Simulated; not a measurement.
Timings for SnHIF2: BLYP, CCSD(T) and more

SnHIF2 (SMILES [F][SnH]([F])[I]) has 5 atoms, and is taken here as neutral and with spin multiplicity 1. A run at the CCSD(T)/def2-QZVPP level (308 basis functions) finished in 6.5 s, on one NVIDIA H100 GPU and 2 threads of an AMD EPYC 7R13 (Zen 3).

Neighbour distances: Sn–I 2.63 Å, Sn–F 1.90 Å, Sn–H 1.69 Å. Single points, run with an electronic-structure code. Settings: core potential.

Method      Basis                       Energy (hartree)  Correlation energy (hartree)  HOMO–LUMO gap (eV)  Dipole (D)  Wall time  Hardware                                            Notes
BLYP-D4     def2-TZVPP (176 functions)  −712.38168        –                             3.86                –           2.2 s      2 threads, AMD EPYC 7R13 (Zen 3)
revPBE-D4   def2-TZVPP (176 functions)  −712.51902        –                             4.04                –           1.9 s      2 threads, AMD EPYC 7R13 (Zen 3)
B97M-V      def2-TZVPP (176 functions)  −712.40898        –                             4.60                –           7.0 s      2 threads, AMD EPYC 7R13 (Zen 3)
r²SCAN-D4   def2-TZVPP (176 functions)  −712.61228        –                             4.52                2.87        4.0 s      2 threads, AMD EPYC 7R13 (Zen 3)                    also forces
HSE06-D4    def2-TZVPP (176 functions)  −712.31292        –                             5.28                –           3.0 s      2 threads, AMD EPYC 7R13 (Zen 3)
PBE0-D4     def2-TZVPP (176 functions)  −712.32416        –                             6.05                –           3.4 s      2 threads, AMD EPYC 7R13 (Zen 3)
r²SCANh-D4  def2-TZVPP (176 functions)  −712.57801        –                             5.26                –           4.6 s      2 threads, AMD EPYC 7R13 (Zen 3)
B2PLYP      def2-TZVPP (176 functions)  −712.01376        –                             –                   –           6.0 s      2 threads, AMD EPYC 7R13 (Zen 3)                    10 frozen orbitals
RPA@PBE     def2-TZVPP (176 functions)  −711.40317        −1.80022                      –                   –           6.5 s      2 threads, AMD EPYC 7R13 (Zen 3)                    10 frozen orbitals
CCSD(T)     def2-TZVPP (176 functions)  −710.98211        −1.31206                      –                   –           2.4 s      1 × NVIDIA H100 + 2 threads, AMD EPYC 7R13 (Zen 3)  10 frozen orbitals
CCSD(T)     def2-QZVPP (308 functions)  −711.39573        −1.71066                      –                   –           6.5 s      1 × NVIDIA H100 + 2 threads, AMD EPYC 7R13 (Zen 3)  10 frozen orbitals

At the same numerical settings on the same kind of machine, B97M-V/def2-TZVPP took about 3.7 times as long as revPBE-D4/def2-TZVPP, and HSE06-D4/def2-TZVPP about 1.5 times. No ratio to revPBE-D4/def2-TZVPP is drawn for some of the others, because of different hardware or settings or possibly different loads on the hosts.

The CCSD(T)/def2-QZVPP run was launched with:
    dft run in.yaml --threads 2 --pin off --events-out ev --progress --plain --max-ram 20480MiB --backend cuda --devices 0, --max-vram 18GiB

Each time is the wall time of a single run on a shared host, where other jobs can slow it. Other jobs may have used the GPU too. The program was a development build of December 2026, and later builds may differ in speed. Unless noted, its times include a search for a lower state from other starts. The results hold for the settings shown, and need not be converged.
